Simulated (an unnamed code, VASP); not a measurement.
# The cost of calculations on Li2ZrO3

The system is a crystal of composition Li2ZrO3. A relaxation of cell and atoms at the r²SCAN+rVV10 level (6 atoms, 8×8×4 k mesh) finished in 38 s in the unnamed code, on 2 threads of an Arm Neoverse V2.

Starting cell: 6 atoms, space group P-4m2, edges of 3.017, 3.017 and 6.166 Å, angles of 90°, 9.36 Å³ per atom. Relaxation of cell and atoms, computed with the unnamed code. Further output: fields on a grid. Settings: plane waves to 500 eV with PAW; an 8×8×4 k mesh; no spin polarisation. r²SCAN+rVV10 took 38 s on 2 threads of an Arm Neoverse V2. Result: relaxed volume 9.40 Å³/atom, gap 0.56 eV.

Another cell: 6 atoms, space group P-4m2, edges of 2.796, 2.796 and 8.094 Å, angles of 90°, 10.54 Å³ per atom. Single point with forces and stress, computed with VASP 6.6.1. Settings: plane waves to 520 eV with PAW (Li_sv, O, Zr_sv); a 4×4×2 k mesh; no spin polarisation; PBE with 1 MPI rank on an AMD EPYC 7R13 (Zen 3). Result: no gap, largest force 0.031 eV/Å.

A busy host probably lengthened the run of PBE.

The r²SCAN+rVV10 run was launched with `dft run input.yaml --threads 2 --pin off --max-ram 2211MiB --backend cpu --events-out ev --progress --plain --runs-dir out`.

Times are wall-clock times, each measured once on a shared host, where other jobs can slow it. The unnamed code was a development build of December 2026, and later builds may differ in speed. Gaps are read on the k mesh, which can miss the band edges. The 4×4×2 mesh is coarse, and a denser one would cost more. The results hold for the settings shown, and need not be converged.
